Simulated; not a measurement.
MgCd3: results and run times by method

The system is a crystal of composition MgCd3. A run at the PBE0 level (4 atoms, 6×6×6 k mesh) needed 86 s, on 2 threads of an Arm Neoverse V1.

Starting cell: 4 atoms, space group Pm-3m, edges of 4.395 Å, angles of 90°, 21.22 Å³ per atom. Relaxations of cell and atoms, run with an electronic-structure code. Settings: a 10×10×10 k mesh; no spin polarisation.

Method  Basis        Relaxed volume (Å³/atom)  Gap (eV)  Wall time  Hardware
PBE     PAW, 420 eV  22.13                     none      21 s       2 threads, Arm Neoverse V1
r²SCAN  PAW, 500 eV  21.25                     none      44 s       1 thread, virtual AMD Turin (Zen 5)

No ratio is drawn from the two times, since the runs differ in hardware and settings.

Another cell: 4 atoms, space group Pm-3m, edges of 4.457 Å, angles of 90°, 22.13 Å³ per atom. Single point with forces, stress, DOS, populations and fields on a grid, computed with an electronic-structure code. Settings: plane waves to 420 eV with PAW; a 6×6×6 k mesh; no spin polarisation. PBE0 took 86 s on 2 threads of an Arm Neoverse V1. Result: no gap, pressure −0.4 GPa.

The PBE0 run was launched with:
    dft run input.yaml --threads 2 --pin off --max-ram 5120MiB --backend cpu --events-out ev --progress --plain --runs-dir out

Each time is the wall time of a single run on a shared host, where other jobs can slow it. The program was a development build of December 2026, and later builds may differ in speed. Results belong to these settings; their convergence is not shown here.
